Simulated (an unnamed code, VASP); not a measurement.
What r²SCAN cost for C10H20O10

The system is a disordered cell of composition C10H20O10. A relaxation of the atoms at the r²SCAN level (40 atoms, 1×1×1 k mesh) finished in 61 s in the unnamed code, on 2 threads of an Intel Xeon 6975P-C (Granite Rapids).

Starting cell: 40 atoms, edges of 8.481 Å, angles of 90°, 15.25 Å³ per atom. Relaxation of the atoms, computed with the unnamed code. Settings: plane waves to 500 eV with PAW; a 1×1×1 k mesh; no spin polarisation. r²SCAN took 61 s on 2 threads of an Intel Xeon 6975P-C (Granite Rapids). Result: gap 3.46 eV.

Another structure of this composition, at the start: 40 atoms, edges of 8.188 Å, angles of 90°, 13.72 Å³ per atom. Relaxation of the atoms, computed with VASP 6.6.1. Settings: plane waves to 520 eV with PAW (C, H, O); a 1×1×1 k mesh; no spin polarisation; PBE-D3(BJ). Result: gap 2.18 eV.

The r²SCAN run was launched with:
    dft run input.yaml --threads 2 --pin off --max-ram 5120MiB --backend cpu --events-out ev --progress --plain --runs-dir out

Each time is the wall time of a single run on a shared host, where other jobs can slow it. The times of the unnamed code are those of a development build of December 2026. Gaps lie between the cell's highest filled and lowest empty level on the k mesh. The 1×1×1 mesh is coarse, and a denser one would cost more. Results belong to these settings; their convergence is not shown here.
